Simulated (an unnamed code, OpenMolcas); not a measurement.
# PBE and CCSD for HgCl2

HgCl2 has 3 atoms, and is taken here with a charge of −1 and with spin multiplicity 2.

Neighbour distances: Hg–Cl 2.26 Å. Single points, computed with the unnamed code. Settings: def2-TZVPD (138 functions); unrestricted; core potential. Each run used 4 threads of an Arm Neoverse V2.
- PBE-D4 (no search from other starts; started from an earlier run): 1.6 s; energy −1073.67281 hartree
- r²SCAN-D4 (no search from other starts; started from an earlier run): 4.4 s; energy −1074.01478 hartree
- PBE0-D4: 2.8 s; energy −1073.70298 hartree

No ratio to PBE-D4 is drawn for r²SCAN-D4 or PBE0-D4, because of different settings or a start from an earlier run. The highest filled level lies above zero in at least one run, where the extra charge is then held only by the finite basis.

Another geometry was used too. Neighbour distances: Hg–Cl 2.30 Å. Single point, computed with OpenMolcas 26.06. Settings: ANO-RCC-VDZ (78 functions); restricted open-shell; DKH2; CCSD (40 frozen orbitals). Result: energy −20525.92916 hartree.

The CCSD/ANO-RCC-VDZ run was launched with `pymolcas calc.inp > calc.log`.

Each time is the wall time of a single run on a shared host, where other jobs can slow it. The unnamed code was a development build of December 2026, and later builds may differ in speed. Unless noted, its times include a search for a lower state from other starts. Results belong to these settings; their convergence is not shown here.
